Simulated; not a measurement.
What PBE0 and CCSD(T) cost for SnHI3

SnHI3 (SMILES [I][SnH]([I])[I]) has 5 atoms, and is taken here as neutral and with spin multiplicity 3, which need not be its ground state. A run at the CCSD(T)/def2-SVP level (109 basis functions) needed 2.0 min, on 2 threads of an Arm Neoverse V2.

Neighbour distances: Sn–I 2.74 to 3.04 Å, Sn–H 1.86 Å. Single points, computed with an electronic-structure code. Settings: unrestricted; core potential. Each one ran with 2 threads of an Arm Neoverse V2.

Method   Basis                       Energy (hartree)  Correlation energy (hartree)  Wall time  Notes
MP2      def2-TZVPP (214 functions)  −1105.76036       −1.78642                      26 s       16 frozen orbitals
CCSD(T)  def2-SVP (109 functions)    −1104.42648       −0.49149                      2.0 min    16 frozen orbitals

No cost ratio is given, since the runs differ in settings.

Another geometry was used too. Neighbour distances: Sn–I 2.68 Å, Sn–H 1.71 Å. Single point, run with an electronic-structure code. Settings: def2-TZVPD (242 functions); unrestricted; core potential. PBE0 took 3.3 min on 2 threads of an Arm Neoverse V2. Result: energy −1108.08809 hartree.

The CCSD(T)/def2-SVP run was launched with:
    dft run input.yaml --threads 2 --pin off --max-ram 5220MiB --events-out events.jsonl --progress --plain --runs-dir runs

Each time is the wall time of a single run on a shared host, where other jobs can slow it. The program was a development build of December 2026, and later builds may differ in speed. Unless noted, its times include a search for a lower state from other starts. The results hold for the settings shown, and need not be converged.
